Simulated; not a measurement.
# How long does RPA@PBE take for Au5Cl4?

Au5Cl4 has 9 atoms, and is taken here with a charge of +1 and with spin multiplicity 1. A run at the RPA@PBE/def2-SVP level (232 basis functions) took 20 s, on 4 threads of an Arm Neoverse V1, building on an earlier run. Every run below took under a minute.

Neighbour distances: Au–Au 2.99 to 3.14 Å, Au–Cl 2.34 to 2.51 Å. Single points, run with an electronic-structure code. Settings: no search from other starts; core potential; started from an earlier run. Each one ran with 4 threads of an Arm Neoverse V1.

| Method | Basis | Energy (hartree) | Correlation energy (hartree) | HOMO–LUMO gap (eV) | Wall time | Notes |
| --- | --- | --- | --- | --- | --- | --- |
| PBE-D4 | def2-SVP (232 functions) | −2518.32320 | – | 0.91 | 5.5 s |  |
| r²SCAN-D4 | def2-TZVP (348 functions) | −2519.71273 | – | 1.25 | 23 s |  |
| PBE0-D4 | def2-SVP (232 functions) | −2518.24026 | – | 3.03 | 12 s |  |
| MP2 | def2-SVP (232 functions) | −2513.67423 | −2.31419 | – | 12 s | 20 frozen orbitals |
| RPA@PBE | def2-SVP (232 functions) | −2514.34665 | −3.16903 | – | 20 s | 20 frozen orbitals |

No ratio to PBE-D4/def2-SVP is drawn for the higher levels, because of different settings or a start from an earlier run.

The RPA@PBE/def2-SVP run was launched with `dft run in.yaml --threads 4 --pin off --events-out ev --progress --plain --max-ram 4787MiB`.

Each time is the wall time of a single run on a shared host, where other jobs can slow it. The times of the program are those of a development build of December 2026. The results hold for the settings shown, and need not be converged.
